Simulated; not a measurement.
Timings for AlGeHBrF: HF and r²SCAN

AlGeHBrF has 5 atoms, and is taken here with a charge of +1 and with spin multiplicity 2. A run at the r²SCAN-D4/def2-SVP level (101 basis functions) finished in 2.4 s, on 2 threads of an Intel Xeon Platinum 8375C (Ice Lake).

Neighbour distances: Ge–Br 2.26 Å, Al–F 1.75 Å, Al–H 1.55 Å. No bond of normal length joins AlHF and GeBr, which come within 2.32 Å. Single points, run with an electronic-structure code. Settings: unrestricted. Each one ran with 2 threads of an Intel Xeon Platinum 8375C (Ice Lake).

Method     Basis                     Energy (hartree)  Wall time  Notes
r²SCAN-D4  def2-SVP (101 functions)  −4993.01365       2.4 s      no search from other starts
HF         STO-3G (51 functions)     −4933.90997       2.1 s

No cost ratio is given, since the runs differ in settings.

The r²SCAN-D4/def2-SVP run was launched with:
    dft run input.yaml --threads 2 --pin off --max-ram 4350MiB --events-out events.jsonl --progress --plain --runs-dir runs

Each time is the wall time of a single run on a host shared with other jobs, which makes it rough. The times of the program are those of a development build of December 2026. Unless noted, its times include a search for a lower state from other starts. The results hold for the settings shown, and need not be converged.
